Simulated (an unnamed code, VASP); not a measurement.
How long does HSE06 take for Sc3SnSi?

The system is a crystal of composition Sc3SnSi. A run at the HSE06 level (5 atoms, 2×2×2 k mesh) needed 5.6 min in VASP, with 1 MPI rank on an AMD EPYC (Zen 3).

Cell: 5 atoms, space group Pm-3m, edges of 4.756 Å, angles of 90°, 21.52 Å³ per atom. Single point with fields on a grid, computed with VASP 6.6.1. Settings: plane waves to 400 eV with PAW (Sc_sv, Si, Sn_d); a 2×2×2 k mesh; no spin polarisation. HSE06 took 5.6 min with 1 MPI rank on an AMD EPYC (Zen 3). Result: no gap, pressure 9.7 GPa.

The time of HSE06 includes a first step with PBE, which took 14 s.

Another cell: 5 atoms, space group Pm-3m, edges of 4.704 Å, angles of 90°, 20.81 Å³ per atom. Single point with forces and stress, run with the unnamed code. Settings: plane waves to 420 eV with PAW; a 4×4×4 k mesh; no spin polarisation. PBE result: no gap, pressure 14.3 GPa.

Each step of the HSE06 run was launched with:
    mpirun -np 1 vasp_std > vasp.out

Times are wall-clock times, each measured once on a host shared with other jobs, which makes it rough. The 2×2×2 mesh is coarse, and a denser one would cost more. The results hold for the settings shown, and need not be converged.
